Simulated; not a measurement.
How long does CCSD(T) take for CH6ClSi2?

CH6ClSi2 (SMILES C[SiH2][SiH]Cl) has 10 atoms, and is taken here as neutral and with spin multiplicity 2. A run at the CCSD(T)/def2-SVP level (98 basis functions) finished in 10 s, on 2 threads of an Intel Xeon 6975P-C (Granite Rapids). Every run below took under a minute.

Neighbour distances include: Si–Cl 2.09 Å, Si–Si 2.34 Å, Si–C 1.88 Å, Si–H 1.49 to 1.50 Å. Single points, run with an electronic-structure code. Settings: unrestricted. Hardware for each run: 2 threads of an Intel Xeon 6975P-C (Granite Rapids).

Method   Basis                       Energy (hartree)  Correlation energy (hartree)  Wall time  Notes
MP2      def2-TZVPP (241 functions)  −1079.39104       −0.59242                      5.4 s      16 frozen orbitals
CCSD(T)  def2-SVP (98 functions)     −1078.92113       −0.53285                      10 s       16 frozen orbitals

No ratio is drawn from the two times, since the runs differ in settings.

Another geometry was used too. Neighbour distances include: Si–Cl 2.05 Å, Si–Si 2.30 Å, Si–C 1.91 Å, Si–H 1.47 Å. Single point, computed with an electronic-structure code. Settings: def2-SVP (98 functions); unrestricted; no search from other starts. r²SCAN-D4 took 1.9 s on 2 threads of an Intel Xeon 6975P-C (Granite Rapids). Result: energy −1080.44375 hartree.

The CCSD(T)/def2-SVP run was launched with:
    dft run input.yaml --threads 2 --pin off --max-ram 4350MiB --events-out events.jsonl --progress --plain --runs-dir runs

Times are wall-clock times, each measured once on a host shared with other jobs, which makes it rough. The program was a development build of December 2026, and later builds may differ in speed. Unless noted, its times include a search for a lower state from other starts. Results belong to these settings; their convergence is not shown here.
